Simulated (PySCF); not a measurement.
# C5H8B2F2: results and run times by method

C5H8B2F2 (SMILES BC12CC(B(F)F)(C1)C2) has 17 atoms, and is taken here as neutral and with spin multiplicity 1. A TDDFT calculation at the B3LYP/def2-SVPD level (250 basis functions) finished in 3.3 min in PySCF, on 1 thread of an Intel Xeon at 2.5 GHz. Every run below took under five minutes.

Neighbour distances include: B–F 1.32 Å, C–C 1.54 to 1.56 Å, B–C 1.55 to 1.56 Å, C–H 1.09 Å. TDDFT calculation with polarisability, run with PySCF 2.14.0 (with in-house routines). Settings: def2-SVPD (250 functions); density fitting. B3LYP (8 singlets and 3 triplets) took 3.3 min on 1 thread of an Intel Xeon at 2.5 GHz. Result: lowest singlet excitation 4.59 eV, HOMO–LUMO gap 5.80 eV.

Neighbour distances include: B–F 1.32 Å, C–C 1.54 to 1.56 Å, B–C 1.55 to 1.56 Å, C–H 1.09 Å. TDDFT calculation with polarisability, computed with PySCF 2.14.0 (with in-house routines). Settings: def2-SVPD (250 functions); density fitting. PBE0 (6 singlets and 2 triplets) took 24 s on 1 thread of an AMD EPYC 9R45 (Zen 5). Result: lowest singlet excitation 4.69 eV, HOMO–LUMO gap 6.23 eV.

Times are wall-clock times, each measured once on a shared host, where other jobs can slow it. The results hold for the settings shown, and need not be converged.
